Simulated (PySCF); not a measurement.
# C6H12N at 3 levels of theory: results, times and hardware

C6H12N (SMILES CC#CC[NH+](C)C) has 19 atoms, and is taken here with a charge of +1 and with spin multiplicity 1. A TDDFT calculation at the PBE0/def2-SVPD level (236 basis functions) finished in 41 s in PySCF, on 1 thread of an Arm Neoverse V1. Every run below took under a minute.

Neighbour distances: C–N 1.47 to 1.50 Å, C–C 1.20 to 1.45 Å, N–H 1.03 Å, C–H 1.09 Å. TDDFT calculations with polarisability, computed with PySCF 2.14.0 (with in-house routines). Settings: def2-SVPD (236 functions); density fitting. Each one ran with 1 thread of an Arm Neoverse V1.
- KT3 (3 singlets; continuum solvent, benzene): 24 s; lowest singlet excitation 5.59 eV, HOMO–LUMO gap 5.57 eV
- PBE (1 singlet and 2 triplets): 58 s; lowest singlet excitation 5.36 eV, HOMO–LUMO gap 5.33 eV
- PBE0 (6 singlets and 2 triplets; also fields on a grid): 41 s; lowest singlet excitation 5.96 eV, HOMO–LUMO gap 7.44 eV

No ratio to PBE is drawn for PBE0, since the runs differ in settings.

Times are wall-clock times, each measured once on a shared host, where other jobs can slow it. The results hold for the settings shown, and need not be converged.
